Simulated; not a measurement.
# Al3NO3: results and run times by method

The system is a crystal of composition Al3NO3. A run at the HSE06 level (14 atoms, 4×4×4 k mesh) finished in 51 s, on one NVIDIA H100 GPU and 2 threads of an AMD EPYC 7R13 (Zen 3). Every run below took under a minute.

Cell: 14 atoms, space group R-3m, edges of 5.670 Å, angles of 59.4°, 9.08 Å³ per atom. Single points with forces, stress and bands on a path, computed with an electronic-structure code. Settings: no spin polarisation. Each one ran with one NVIDIA H100 GPU and 2 threads of an AMD EPYC 7R13 (Zen 3).
- PBE (plane waves to 420 eV with PAW; 6×6×6 mesh): 6.7 s; gap 4.28 eV, pressure 6.6 GPa, largest force 0.078 eV/Å
- r²SCAN (plane waves to 500 eV with PAW; 6×6×6 mesh): 9.4 s; gap 5.00 eV, pressure 0.0 GPa, largest force 0.003 eV/Å
- HSE06 (plane waves to 420 eV with PAW; 4×4×4 mesh): 51 s; gap 5.86 eV, pressure −0.9 GPa, largest force 0.027 eV/Å
- PBE0 (plane waves to 420 eV with PAW; 4×4×4 mesh): 54 s; gap 6.60 eV, pressure −0.9 GPa, largest force 0.024 eV/Å

No ratio to PBE is drawn for r²SCAN, HSE06 or PBE0, since the runs differ in settings.

Starting cell: 14 atoms, space group R-3m, edges of 5.726 Å, angles of 59.4°, 9.34 Å³ per atom. Relaxations of cell and atoms, computed with an electronic-structure code. Settings: a 6×6×6 k mesh; no spin polarisation. Each run used one NVIDIA H100 GPU and 2 threads of an AMD EPYC 7R13 (Zen 3).
- PBEsol (plane waves to 420 eV with PAW): 13 s; relaxed volume 9.15 Å³/atom, gap 4.12 eV
- r²SCAN (plane waves to 500 eV with PAW; also fields on a grid): 15 s; relaxed volume 9.08 Å³/atom, gap 5.00 eV

No ratio is drawn from the two times, since the runs differ in settings.

Times are wall-clock times, each measured once on a host shared with other jobs, which makes it rough. Other jobs may have used the GPU too. The times of the program are those of a development build of December 2026. Gaps are read on the k mesh, which can miss the band edges. The results hold for the settings shown, and need not be converged.
